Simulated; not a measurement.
# What PBE and RPA@PBE cost for Nb6

Nb6 has 6 atoms, and is taken here with a charge of −1 and with spin multiplicity 2. A run at the RPA@PBE/def2-TZVPD level (240 basis functions) took 38 s, on 4 threads of an Arm Neoverse V1, building on an earlier run.

Neighbour distances: Nb–Nb 2.21 to 4.02 Å. Single points, run with an electronic-structure code. Settings: unrestricted; no search from other starts. Each one ran with 4 threads of an Arm Neoverse V1.

| Method | Basis | Energy (hartree) | Correlation energy (hartree) | Wall time | Notes |
| --- | --- | --- | --- | --- | --- |
| PBE-D4 | def2-TZVPD (240 functions) | −341.95210 | – | 23 s | core potential; started from an earlier run; also forces |
| r²SCAN-D4 | def2-TZVPD (240 functions) | −341.89985 | – | 2.2 min | core potential; started from an earlier run |
| HF | STO-3G (162 functions) | −22295.58274 | – | 2.6 min |  |
| B3LYP-D4 | def2-TZVPD (240 functions) | −341.80724 | – | 1.9 min | core potential; started from an earlier run |
| BHLYP-D4 | def2-TZVPD (240 functions) | −340.90303 | – | 2.6 min | core potential; started from an earlier run |
| PBE0-D4 | def2-TZVPD (240 functions) | −341.61755 | – | 2.7 min | core potential; started from an earlier run |
| B2PLYP | def2-TZVPD (240 functions) | −341.18821 | – | 85 s | no frozen orbitals; core potential; started from an earlier run |
| MP2 | def2-TZVPD (240 functions) | −340.03544 | −2.21953 | 78 s | no frozen orbitals; core potential; started from an earlier run |
| RPA@PBE | def2-TZVPD (240 functions) | −341.02345 | −3.55312 | 38 s | no frozen orbitals; core potential; started from an earlier run |

No ratio to PBE-D4/def2-TZVPD is drawn for the higher levels, since the runs differ in settings. The highest filled level lies above zero in at least one run, where the extra charge is then held only by the finite basis. ⟨S²⟩ of the unrestricted determinant reaches 8.78, against 0.75 for a pure spin state.

The RPA@PBE/def2-TZVPD run was launched with `dft run in.yaml --threads 4 --pin off --events-out ev --progress --plain --max-ram 4787MiB`.

Each time is the wall time of a single run on a host shared with other jobs, which makes it rough. The program was a development build of December 2026, and later builds may differ in speed. Results belong to these settings; their convergence is not shown here.
